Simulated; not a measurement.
# The cost of calculations on C5H6Cl2O

C5H6Cl2O (SMILES OC1=CCC1C(Cl)Cl) has 14 atoms, and is taken here as neutral and with spin multiplicity 1. A run at the CCSD(T)/def2-SVP level (150 basis functions) finished in 52 s, on 2 threads of an Intel Xeon at 2.7 GHz. Every run below took under a minute.

Neighbour distances include: C–Cl 1.79 to 1.83 Å, C–O 1.34 Å, C–C 1.36 to 1.57 Å, O–H 0.98 Å. Single points, computed with an electronic-structure code. Each run used 2 threads of an Intel Xeon at 2.7 GHz.

| Method | Basis | Energy (hartree) | Correlation energy (hartree) | Wall time | Notes |
| --- | --- | --- | --- | --- | --- |
| MP2 | def2-TZVPP (354 functions) | −1188.19360 | −1.43738 | 21 s | 16 frozen orbitals |
| CCSD(T) | def2-SVP (150 functions) | −1187.36957 | −1.23520 | 52 s | 16 frozen orbitals |

No cost ratio is given, since the runs differ in settings.

Another geometry was used too. Neighbour distances include: C–Cl 1.78 Å, C–O 1.34 Å, C–C 1.33 to 1.56 Å, O–H 0.96 Å. Single point, run with an electronic-structure code. Settings: def2-SVP (150 functions); no search from other starts. r²SCAN-D4 took 3.3 s on 2 threads of an Intel Xeon at 2.7 GHz. Result: energy −1189.01551 hartree, HOMO–LUMO gap 5.44 eV.

The CCSD(T)/def2-SVP run was launched with `dft run input.yaml --threads 2 --pin off --max-ram 5220MiB --events-out events.jsonl --progress --plain --runs-dir runs`.

Times are wall-clock times, each measured once on a host shared with other jobs, which makes it rough. The times of the program are those of a development build of December 2026. Unless noted, its times include a search for a lower state from other starts. Results belong to these settings; their convergence is not shown here.
